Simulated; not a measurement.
# The cost of calculations on CH4BeSe

CH4BeSe (SMILES [CH3][Be][SeH]) has 7 atoms, and is taken here as neutral and with spin multiplicity 1. A run at the CCSD(T)/def2-TZVPP level (154 basis functions) needed 23 s, on 2 threads of an Intel Xeon Platinum 8488C (Sapphire Rapids). Every run below took under a minute.

Neighbour distances: Be–Se 2.05 Å, Be–C 1.67 Å, Se–H 1.47 Å, C–H 1.09 to 1.10 Å. Single points, run with an electronic-structure code. Each one ran with 2 threads of an Intel Xeon Platinum 8488C (Sapphire Rapids).
- PBE0 (def2-TZVPD, 152 functions; also forces): 2.5 s; energy −2456.50757 hartree, HOMO–LUMO gap 6.58 eV, dipole 1.01 D
- CCSD(T) (def2-TZVPP, 154 functions; 10 frozen orbitals): 23 s; energy −2455.31548 hartree, correlation energy −0.57342 hartree

No cost ratio is given, since the runs differ in settings.

Another geometry was used too. Neighbour distances: Be–Se 2.01 Å, Be–C 1.72 Å, Se–H 1.42 Å, C–H 1.09 Å. Single point, computed with an electronic-structure code. Settings: def2-SVP (75 functions); no search from other starts. r²SCAN-D4 took 0.69 s on 2 threads of an Intel Xeon Platinum 8488C (Sapphire Rapids). Result: energy −2456.46418 hartree.

The CCSD(T)/def2-TZVPP run was launched with `dft run input.yaml --threads 2 --pin off --max-ram 4350MiB --events-out events.jsonl --progress --plain --runs-dir runs`.

Times are wall-clock times, each measured once on a host shared with other jobs, which makes it rough. The program was a development build of December 2026, and later builds may differ in speed. Unless noted, its times include a search for a lower state from other starts. Results belong to these settings; their convergence is not shown here.
